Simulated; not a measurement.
# The cost of calculations on Fe5CoGe6

The system is a crystal of composition Fe5CoGe6. A run at the r²SCAN level (12 atoms, 10×8×6 k mesh) took 9.1 min, on 4 threads of an Intel Xeon 6975P-C (Granite Rapids). Every run below took under ten minutes.

Cell: 12 atoms, space group Pmmm, edges of 4.026, 4.936 and 8.658 Å, angles of 90°, 14.34 Å³ per atom. Single points with forces, stress and populations, computed with an electronic-structure code. Settings: spin-polarised. Each one ran with 4 threads of an Intel Xeon 6975P-C (Granite Rapids).
- PBE (plane waves to 420 eV with PAW; 4×4×2 mesh): 32 s; no gap, pressure 0.1 GPa, largest force 0.112 eV/Å, net moment 6.77 μB
- r²SCAN (plane waves to 500 eV with PAW; 10×8×6 mesh; also bands on a path, DOS and fields on a grid): 9.1 min; no gap, pressure 1.8 GPa, largest force 0.272 eV/Å, net moment 11.48 μB

No ratio is drawn from the two times, since the runs differ in settings.

The r²SCAN run was launched with `dft run input.yaml --threads 4 --pin off --max-ram 8192MiB --backend cpu --events-out ev --progress --plain --runs-dir out`.

Each time is the wall time of a single run on a host shared with other jobs, which makes it rough. The times of the program are those of a development build of December 2026. With spin, its times can include a search for a lower state. Some runs may not have reached the lowest state. The results hold for the settings shown, and need not be converged.
